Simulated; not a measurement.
# What PBE and r²SCAN cost for Be3N2

The system is a crystal of composition Be3N2. A relaxation of cell and atoms at the r²SCAN+rVV10 level (10 atoms, 8×8×4 k mesh) finished in 34 s, on 4 threads of an Arm Neoverse V2. Every run below took under a minute.

Starting cell: 10 atoms, space group C2/m, edges of 5.039, 5.039 and 6.717 Å, angles of 128.9°, 128.9° and 31.9°, 6.83 Å³ per atom. Relaxation of cell and atoms, computed with an electronic-structure code. Settings: plane waves to 500 eV with PAW; an 8×8×4 k mesh; no spin polarisation. r²SCAN+rVV10 took 34 s on 4 threads of an Arm Neoverse V2. Result: relaxed volume 6.84 Å³/atom, gap 3.72 eV.

Starting cell: 10 atoms, space group C2/m, edges of 4.633, 4.633 and 4.726 Å, angles of 99.4°, 99.4° and 120°, 8.30 Å³ per atom. Relaxation of cell and atoms, computed with an electronic-structure code. Settings: plane waves to 420 eV with PAW; a 3×3×3 k mesh; no spin polarisation. PBE took 21 s on 1 thread of an Arm Neoverse V2. Result: relaxed volume 8.76 Å³/atom, gap 0.34 eV.

The r²SCAN+rVV10 run was launched with `dft run input.yaml --threads 4 --pin off --max-ram 4608MiB --backend cpu --events-out ev --progress --plain --runs-dir out`.

Times are wall-clock times, each measured once on a shared host, where other jobs can slow it. The times of the program are those of a development build of December 2026. Gaps are read on the k mesh, which can miss the band edges. Results belong to these settings; their convergence is not shown here.
